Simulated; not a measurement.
# Timings for Cd4H14S4: PBE and PBE0

Cd4H14S4 has 22 atoms, and is taken here with a charge of +1 and with spin multiplicity 2. A run at the PBE0-D4/def2-TZVP level (392 basis functions) finished in 5.5 s, on one NVIDIA H100 GPU and 2 threads of an AMD EPYC 7R13 (Zen 3), building on an earlier run. Every run below took under ten seconds.

Neighbour distances include: Cd–Cd 3.25 to 3.56 Å, Cd–S 2.58 to 3.05 Å, Cd–H 1.67 to 2.09 Å, S–H 1.36 to 1.44 Å. No bond of normal length joins Cd4H12S4 and H2, which come within 2.30 Å. Single points, run with an electronic-structure code. Settings: def2-TZVP (392 functions); unrestricted; no search from other starts; core potential; started from an earlier run. Each run used one NVIDIA H100 GPU and 2 threads of an AMD EPYC 7R13 (Zen 3).

| Method | Energy (hartree) | Wall time |
| --- | --- | --- |
| PBE-D4 | −2271.32217 | 4.0 s |
| PBE0-D4 | −2271.40711 | 5.5 s |

No ratio is drawn from the two times, because of a start from an earlier run.

The PBE0-D4 run was launched with `dft run in.yaml --threads 2 --pin off --events-out ev --progress --plain --max-ram 22528MiB --backend cuda --devices 0, --max-vram 18GiB`.

Times are wall-clock times, each measured once on a host shared with other jobs, which makes it rough. Other jobs may have used the GPU too. The program was a development build of December 2026, and later builds may differ in speed. The results hold for the settings shown, and need not be converged.
